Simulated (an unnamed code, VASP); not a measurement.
ScTlP2: PBEsol and r²SCAN

The system is a crystal of composition ScTlP2. A relaxation of cell and atoms at the r²SCAN+rVV10 level (8 atoms, 6×6×6 k mesh) took 68 s in the unnamed code, on 4 threads of an Arm Neoverse V1.

Starting cell: 8 atoms, space group I-42d, edges of 7.303 Å, angles of 132.1°, 132.1° and 70.1°, 26.31 Å³ per atom. Relaxation of cell and atoms, computed with the unnamed code. Settings: plane waves to 500 eV with PAW; a 6×6×6 k mesh; no spin polarisation. r²SCAN+rVV10 took 68 s on 4 threads of an Arm Neoverse V1. Result: relaxed volume 26.61 Å³/atom, gap 1.33 eV.

The cell is the same as at the start above. Single point with forces, stress and fields on a grid, computed with VASP 6.6.1. Settings: plane waves to 500 eV with PAW (P, Sc_sv, Tl_d); a 6×6×6 k mesh; no spin polarisation; PBEsol. Result: gap 1.04 eV, pressure 0.0 GPa, largest force 0.019 eV/Å.

The r²SCAN+rVV10 run was launched with:
    dft run input.yaml --threads 4 --pin off --max-ram 4608MiB --backend cpu --events-out ev --progress --plain --runs-dir out

Times are wall-clock times, each measured once on a shared host, where other jobs can slow it. The times of the unnamed code are those of a development build of December 2026. Gaps are read on the k mesh, which can miss the band edges. Results belong to these settings; their convergence is not shown here.
